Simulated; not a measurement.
# SnH2OCl2: results and run times by method

SnH2OCl2 has 6 atoms, and is taken here as neutral and with spin multiplicity 1. A geometry optimisation at the CAM-B3LYP-D4/def2-SVP level (86 basis functions) took 4.0 min, on 2 threads of an Intel Xeon Platinum 8259CL (Cascade Lake).

Neighbour distances at the start: Sn–Cl 2.40 Å, Sn–O 1.98 Å, Cl–H 1.33 Å, O–H 0.97 Å. No bond of normal length joins SnHOCl and HCl, which come within 2.95 Å. Geometry optimisation, run with an electronic-structure code. Settings: def2-SVP (86 functions); core potential. CAM-B3LYP-D4 took 4.0 min on 2 threads of an Intel Xeon Platinum 8259CL (Cascade Lake). Result: energy −1210.89572 hartree, dipole 2.53 D.

Neighbour distances at the start: Sn–Cl 2.43 Å, Sn–O 2.02 Å, Cl–H 1.34 Å, O–H 0.98 Å. No bond of normal length joins SnHOCl and HCl, which come within 2.94 Å. Geometry optimisation, computed with an electronic-structure code. Settings: def2-SVP (86 functions); core potential. PBE took 23 s on 2 threads of an Arm Neoverse V1. Result: energy −1210.40009 hartree, dipole 3.43 D.

The CAM-B3LYP-D4 run was launched with `dft run input.yaml --threads 2 --pin off --max-ram 3072MiB --backend cpu --events-out ev --progress --plain --runs-dir out`.

Times are wall-clock times, each measured once on a shared host, where other jobs can slow it. The times of the program are those of a development build of December 2026. Unless noted, its times include a search for a lower state from other starts. The results hold for the settings shown, and need not be converged.
